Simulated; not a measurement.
# Timings for C17H40Si17: PBE and PBE0

C17H40Si17 has 74 atoms, and is taken here as neutral and with spin multiplicity 3, which need not be its ground state. A run at the PBE0-D4/def2-SVP level (744 basis functions) needed 62 s, on one NVIDIA H100 GPU and 4 threads of an AMD EPYC 7R13 (Zen 3). Every run below took under five minutes.

Neighbour distances: Si–C 1.89 to 1.91 Å, Si–H 1.51 Å, C–H 1.11 Å. Single points, run with an electronic-structure code. Settings: def2-SVP (744 functions); unrestricted; no search from other starts; density fitting. Each one ran with one NVIDIA H100 GPU and 4 threads of an AMD EPYC 7R13 (Zen 3).
- PBE-D4 (started from an earlier run): 52 s; energy −5588.32843 hartree
- PBE0-D4: 62 s; energy −5588.94253 hartree

No ratio is drawn from the two times, since the runs differ in settings.

The PBE0-D4 run was launched with `dft run in.yaml --threads 4 --pin off --events-out ev --progress --plain --max-ram 46080MiB --backend cuda --devices 0, --max-vram 37GiB`.

Times are wall-clock times, each measured once on a host shared with other jobs, which makes it rough. Other jobs may have used the GPU too. The program was a development build of December 2026, and later builds may differ in speed. Results belong to these settings; their convergence is not shown here.
